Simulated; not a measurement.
# Timings for C4H5FO2: r²SCAN, CCSD(T) and more

C4H5FO2 (SMILES O=CC1(F)CCO1) has 12 atoms, and is taken here as neutral and with spin multiplicity 1. A run at the CCSD(T)/def2-SVP level (123 basis functions) finished in 47 s, on 2 threads of an Intel Xeon at 2.5 GHz (Skylake/Cascade Lake).

Neighbour distances: C–F 1.37 Å, C–O 1.20 to 1.45 Å, C–C 1.53 to 1.54 Å, C–H 1.10 to 1.12 Å. Single points, computed with an electronic-structure code. Each one ran with 2 threads of an Intel Xeon at 2.5 GHz (Skylake/Cascade Lake).
- MP2 (def2-TZVPP, 287 functions; 7 frozen orbitals): 23 s; energy −405.01744 hartree, correlation energy −1.35311 hartree
- CCSD(T) (def2-SVP, 123 functions; 7 frozen orbitals): 47 s; energy −404.33362 hartree, correlation energy −1.15055 hartree

No cost ratio is given, since the runs differ in settings.

Another geometry was used too. Neighbour distances: C–F 1.38 Å, C–O 1.19 to 1.44 Å, C–C 1.52 to 1.53 Å, C–H 1.09 to 1.10 Å. Single point, run with an electronic-structure code. Settings: def2-SVP (123 functions); no search from other starts. r²SCAN-D4 took 3.9 s on 2 threads of an Intel Xeon at 2.5 GHz (Skylake/Cascade Lake). Result: energy −405.15892 hartree, HOMO–LUMO gap 4.05 eV.

The CCSD(T)/def2-SVP run was launched with `dft run input.yaml --threads 2 --pin off --max-ram 5220MiB --events-out events.jsonl --progress --plain --runs-dir runs`.

Each time is the wall time of a single run on a host shared with other jobs, which makes it rough. The program was a development build of December 2026, and later builds may differ in speed. Unless noted, its times include a search for a lower state from other starts. The results hold for the settings shown, and need not be converged.
